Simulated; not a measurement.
# Timings for B2Cl4F2: r²SCAN and PBE0

B2Cl4F2 (SMILES F[B-]1(F)[Cl+][B-](Cl)(Cl)[Cl+]1) has 8 atoms, and is taken here as neutral and with spin multiplicity 3, which need not be its ground state. A run at the PBE0/def2-SVPD level (194 basis functions) took 31 s, on 2 threads of an AMD EPYC 9R45 (Zen 5). Every run below took under a minute.

Neighbour distances: B–Cl 1.77 to 1.99 Å, B–F 1.32 Å. Single point, computed with an electronic-structure code. Settings: def2-SVPD (194 functions); unrestricted. PBE0 took 31 s on 2 threads of an AMD EPYC 9R45 (Zen 5). Result: energy −2088.61939 hartree.

Another geometry was used too. Neighbour distances: B–Cl 1.75 to 2.02 Å, B–F 1.32 Å. Single point, run with an electronic-structure code. Settings: def2-SVP (128 functions); unrestricted; no search from other starts. r²SCAN-D4 took 4.2 s on 2 threads of an AMD EPYC 9R45 (Zen 5). Result: energy −2089.21855 hartree.

The PBE0/def2-SVPD run was launched with `dft run input.yaml --threads 2 --pin off --max-ram 6090MiB --events-out events.jsonl --progress --plain --runs-dir runs`.

Times are wall-clock times, each measured once on a shared host, where other jobs can slow it. The program was a development build of December 2026, and later builds may differ in speed. Unless noted, its times include a search for a lower state from other starts. The results hold for the settings shown, and need not be converged.
